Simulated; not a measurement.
How long does PBE0 take for Si3NH9?

Si3NH9 has 13 atoms, and is taken here with a charge of −1 and with spin multiplicity 2. A run at the PBE0/def2-TZVPD level (247 basis functions) needed 13 s, on 2 threads of an Intel Xeon Platinum 8259CL (Cascade Lake). Every run below took under a minute.

Neighbour distances: Si–N 1.75 Å, Si–H 1.49 Å. Single point, computed with an electronic-structure code. Settings: def2-TZVPD (247 functions); unrestricted; no search from other starts. PBE0 took 13 s on 2 threads of an Intel Xeon Platinum 8259CL (Cascade Lake). Result: energy −928.27523 hartree.

Another geometry was used too. Neighbour distances: Si–N 1.75 Å, Si–H 1.49 to 1.50 Å. Single point, computed with an electronic-structure code. Settings: 6-31G* (86 functions); unrestricted; no search from other starts. BLYP-D4 took 3.1 s on 4 threads of an Arm Neoverse V1. Result: energy −928.54165 hartree.

The PBE0/def2-TZVPD run was launched with:
    dft run input.yaml --threads 2 --pin off --max-ram 4350MiB --events-out events.jsonl --progress --plain --runs-dir runs

Times are wall-clock times, each measured once on a host shared with other jobs, which makes it rough. The program was a development build of December 2026, and later builds may differ in speed. The results hold for the settings shown, and need not be converged.
